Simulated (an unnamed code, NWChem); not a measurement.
# What PBE cost for CH4F2SSn

CH4F2SSn (SMILES [CH3][Sn]([F])([F])[SH]) has 9 atoms, and is taken here as neutral and with spin multiplicity 1. A run at the CCSD(T)/def2-mTZVP level (127 basis functions) finished in the unnamed code.

Neighbour distances include: Sn–S 2.37 Å, Sn–F 1.91 Å, Sn–C 2.11 Å, S–H 1.35 Å. Single points with forces, computed with NWChem 7.3.0. Settings: def2-SVP (106 functions); core potential.

| Method | Energy (hartree) | Correlation energy (hartree) | HOMO–LUMO gap (eV) | Dipole (D) | Wall time | Hardware | Notes |
| --- | --- | --- | --- | --- | --- | --- | --- |
| PBE | −852.03545 | – | 4.47 | 2.82 | 39 s | 1 thread, Intel Xeon Platinum 8488C (Sapphire Rapids) |  |
| HF | −849.72075 | – | – | – | 36 s | 1 thread, Intel Xeon Platinum 8488C (Sapphire Rapids) |  |
| PBE0 | −852.08618 | – | 6.76 | 3.02 | 37 s | 1 thread, Intel Xeon Platinum 8488C (Sapphire Rapids) |  |
| MP2 | −850.47915 | −0.75840 | – | – | 53 s | 1 thread, Intel Xeon 6975P-C (Granite Rapids) | 12 frozen orbitals |

On like hardware and at like settings, PBE0 took about as long as PBE. No ratio to PBE is drawn for MP2, since the runs differ in hardware and settings.

Another geometry was used too. Neighbour distances include: Sn–S 2.44 Å, Sn–F 1.90 Å, Sn–C 2.10 Å, S–H 1.38 Å. Single point, run with the unnamed code. Settings: def2-mTZVP (127 functions); core potential; CCSD(T) (12 frozen orbitals). Result: energy −851.00173 hartree, correlation energy −0.86050 hartree.

The CCSD(T)/def2-mTZVP run was launched with `dft run molecule.yaml --threads 1 --pin off --max-ram 2610MiB --events-out events.jsonl --progress --plain --runs-dir runs`.

Each time is the wall time of a single run on a shared host, where other jobs can slow it. The unnamed code was a development build of December 2026. Results belong to these settings; their convergence is not shown here.
